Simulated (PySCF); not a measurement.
# Timings for C11H10F7N: PBE, B3LYP and more

C11H10F7N (SMILES CC(C)(C)Nc1c(F)c(F)c(C(F)(F)F)c(F)c1F) has 29 atoms, and is taken here as neutral and with spin multiplicity 1. An NMR calculation at the B3LYP/pcSseg-1 level (373 basis functions) took 4.7 min in PySCF, on 1 thread of an AMD EPYC 9R14 (Zen 4). Every run below took under ten minutes.

Neighbour distances include: C–F 1.33 to 1.35 Å, C–N 1.35 to 1.46 Å, C–C 1.38 to 1.53 Å, N–H 1.01 Å. NMR calculations, computed with PySCF 2.14.0 (with in-house routines). Settings: pcSseg-1 (373 functions); density fitting. Each one ran with 1 thread of an AMD EPYC 9R14 (Zen 4).

| Method | Mean C shielding (ppm) | Mean H shielding (ppm) | HOMO–LUMO gap (eV) | Wall time | Notes |
| --- | --- | --- | --- | --- | --- |
| PBE | 81.4 | 29.82 | 3.88 | 5.7 min |  |
| B3LYP | 79.2 | 30.02 | 5.37 | 4.7 min |  |
| PBE0 | 85.7 | 29.91 | 5.75 | 5.6 min | also fields on a grid |

No ratio to PBE is drawn for B3LYP or PBE0, because of different settings or possibly different loads on the hosts. A busy host probably lengthened the runs of PBE, B3LYP and PBE0.

Each time is the wall time of a single run on a shared host, where other jobs can slow it. Results belong to these settings; their convergence is not shown here.
